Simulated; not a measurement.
# What LDA and r²SCAN cost for TmBiTe3

The system is a crystal of composition TmBiTe3. A run at the r²SCAN+U level (5 atoms, 5×5×5 k mesh) took 76 s, on 8 threads of an Arm Neoverse V1.

Cell: 5 atoms, space group R3m, edges of 10.971 Å, angles of 23.1°, 35.54 Å³ per atom. Single points with forces, stress and populations, computed with an electronic-structure code.
- LDA (plane waves to 420 eV with PAW; 12×12×12 mesh; spin-polarised; also analysis of states): 39 min on 2 threads of an Arm Neoverse N1; no gap, pressure −3.1 GPa, net moment 1.73 μB
- PBEsol+U (plane waves to 420 eV with PAW; 5×5×5 mesh; U = 6 eV on Tm; no spin polarisation): 28 s on 4 threads of an Arm Neoverse V1; no gap, pressure −1.5 GPa, largest force 0.520 eV/Å
- r²SCAN+U (plane waves to 500 eV with PAW; 5×5×5 mesh; U = 4 eV on Tm; spin-polarised): 76 s on 8 threads of an Arm Neoverse V1; no gap, pressure 0.2 GPa, net moment 1.63 μB

No ratio to LDA is drawn for r²SCAN+U, since the runs differ in hardware and settings. The forces show that the atoms are well away from equilibrium.

The r²SCAN+U run was launched with `dft run input.yaml --threads 8 --pin off --max-ram 12288MiB --backend cpu --events-out ev --progress --plain --runs-dir out`.

Each time is the wall time of a single run on a host shared with other jobs, which makes it rough. The program was a development build of December 2026, and later builds may differ in speed. With spin, its times can include a search for a lower state. Some runs may not have reached the lowest state. The results hold for the settings shown, and need not be converged.
